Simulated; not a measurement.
# C2H3CuO2 at 9 levels of theory: results, times and hardware

C2H3CuO2 has 8 atoms, and is taken here as neutral and with spin multiplicity 1. A run at the CCSD(T)/def2-TZVP level (187 basis functions) took 68 s, on 4 threads of an Arm Neoverse V2, building on an earlier run. Every run below took under five minutes.

Neighbour distances: Cu–O 1.75 Å, Cu–C 1.76 Å, C–O 1.15 to 1.39 Å, C–H 1.12 Å. Single points, run with an electronic-structure code. Settings: no search from other starts. Each one ran with 4 threads of an Arm Neoverse V2.

| Method | Basis | Energy (hartree) | Correlation energy (hartree) | HOMO–LUMO gap (eV) | Wall time | Notes |
| --- | --- | --- | --- | --- | --- | --- |
| LDA | def2-TZVP (187 functions) | −1864.56186 | – | 2.28 | 1.0 s | started from an earlier run |
| PBE-D4 | def2-TZVP (187 functions) | −1868.61775 | – | 2.35 | 1.7 s | started from an earlier run |
| r²SCAN-D4 | def2-TZVP (187 functions) | −1868.97721 | – | 2.65 | 3.5 s | started from an earlier run |
| HF | 6-31G (69 functions) | −1865.72332 | – | 10.42 | 0.35 s |  |
| B3LYP-D4 | def2-TZVP (187 functions) | −1869.15811 | – | 3.85 | 2.5 s | started from an earlier run |
| CAM-B3LYP-D4 | def2-TZVP (187 functions) | −1869.11373 | – | 6.69 | 2.8 s | started from an earlier run |
| ωB97M-V | def2-TZVP (187 functions) | −1868.92764 | – | 8.65 | 7.5 s | started from an earlier run |
| RPA@PBE | def2-TZVP (187 functions) | −1867.89657 | −1.79420 | – | 3.7 s | 13 frozen orbitals; started from an earlier run |
| CCSD(T) | def2-TZVP (187 functions) | −1867.46658 | −1.25410 | – | 68 s | 13 frozen orbitals; started from an earlier run |

No ratio to PBE-D4/def2-TZVP is drawn for the higher levels, because of a start from an earlier run.

The CCSD(T)/def2-TZVP run was launched with `dft run in.yaml --threads 4 --pin off --events-out ev --progress --plain --max-ram 3916MiB`.

Each time is the wall time of a single run on a shared host, where other jobs can slow it. The program was a development build of December 2026, and later builds may differ in speed. Results belong to these settings; their convergence is not shown here.
